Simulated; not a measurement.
# How long does r²SCAN take for Sc6TeO12?

The system is a crystal of composition Sc6TeO12. A relaxation of cell and atoms at the r²SCAN level (19 atoms, 6×6×6 k mesh) finished in 2.1 min, on 8 threads of an Arm Neoverse V1. Every run below took under five minutes.

Starting cell: 19 atoms, space group R-3, edges of 6.133 Å, angles of 99°, 11.64 Å³ per atom. Relaxations of cell and atoms, computed with an electronic-structure code. Settings: a 6×6×6 k mesh; no spin polarisation. Hardware for each run: 8 threads of an Arm Neoverse V1.
- PBE-D3(BJ) (plane waves to 420 eV with PAW): 85 s; relaxed volume 11.39 Å³/atom, gap 3.46 eV
- PBEsol (plane waves to 420 eV with PAW): 1.7 min; relaxed volume 11.24 Å³/atom, gap 3.52 eV
- r²SCAN (plane waves to 500 eV with PAW): 2.1 min; relaxed volume 11.36 Å³/atom, gap 4.31 eV

No ratio to PBE-D3(BJ) is drawn for r²SCAN, since the runs differ in settings.

The r²SCAN run was launched with `dft run input.yaml --threads 8 --pin off --max-ram 22528MiB --backend cpu --events-out ev --progress --plain --runs-dir out`.

Each time is the wall time of a single run on a host shared with other jobs, which makes it rough. The times of the program are those of a development build of December 2026. Gaps are read on the k mesh, which can miss the band edges. The results hold for the settings shown, and need not be converged.
